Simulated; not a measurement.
# How long does CCSDT(Q) take for CH3S?

CH3S has 5 atoms, and is taken here as neutral and with spin multiplicity 4, which need not be its ground state. A run at the CCSDT(Q)/cc-pVDZ level (47 basis functions) needed 35 s, on 1 thread of an Intel Xeon at 2.6 GHz. Every run below took under a minute.

Neighbour distances: C–S 1.71 Å, S–H 1.34 Å, C–H 1.08 Å. Single points, run with an electronic-structure code. Each one ran with 1 thread of an Intel Xeon at 2.6 GHz.

| Method | Basis | Energy (hartree) | Correlation energy (hartree) | Wall time | Notes |
| --- | --- | --- | --- | --- | --- |
| PBE | cc-pVDZ (47 functions) | −437.56897 | – | 2.8 s | unrestricted |
| r²SCAN | cc-pVDZ (47 functions) | −437.75172 | – | 4.8 s | unrestricted |
| HF | cc-pVDZ (47 functions) | −436.87761 | – | 0.84 s | unrestricted |
| B3LYP | cc-pVDZ (47 functions) | −437.81722 | – | 1.6 s | unrestricted |
| PBE0 | cc-pVDZ (47 functions) | −437.61265 | – | 1.7 s | unrestricted |
| ωB97M-V | cc-pVDZ (47 functions) | −437.73564 | – | 6.5 s | unrestricted |
| B2PLYP | cc-pVDZ (47 functions) | −437.60504 | – | 2.1 s | 6 frozen orbitals; unrestricted |
| RPA@PBE | cc-pVDZ (47 functions) | −437.29055 | −0.42902 | 4.3 s | 6 frozen orbitals; unrestricted |
| CCSD(T) | cc-pVDZ (47 functions) | −437.15344 | −0.27583 | 4.0 s | 6 frozen orbitals; unrestricted |
| CCSDT | STO-3G (17 functions) | −431.99829 | −0.07902 | 1.2 s | 6 frozen orbitals; restricted open-shell; no search from other starts; also forces |
| CCSDT(Q) | cc-pVDZ (47 functions) | −437.15478 | −0.27716 | 35 s | 6 frozen orbitals; unrestricted |

No ratio to PBE/cc-pVDZ is drawn for the higher levels, because of different settings or searches for a lower state. CCSDT(Q)/cc-pVDZ lies 1.34 millihartree below CCSD(T)/cc-pVDZ. The T1 diagnostic reaches 0.065, so coupled cluster is less dependable here than usual.

The CCSDT(Q)/cc-pVDZ run was launched with `dft run in.yaml --threads 1 --pin off --events-out ev --progress --plain --max-ram 2393MiB`.

Each time is the wall time of a single run on a shared host, where other jobs can slow it. The program was a development build of December 2026, and later builds may differ in speed. Unless noted, its times include a search for a lower state from other starts. The results hold for the settings shown, and need not be converged.
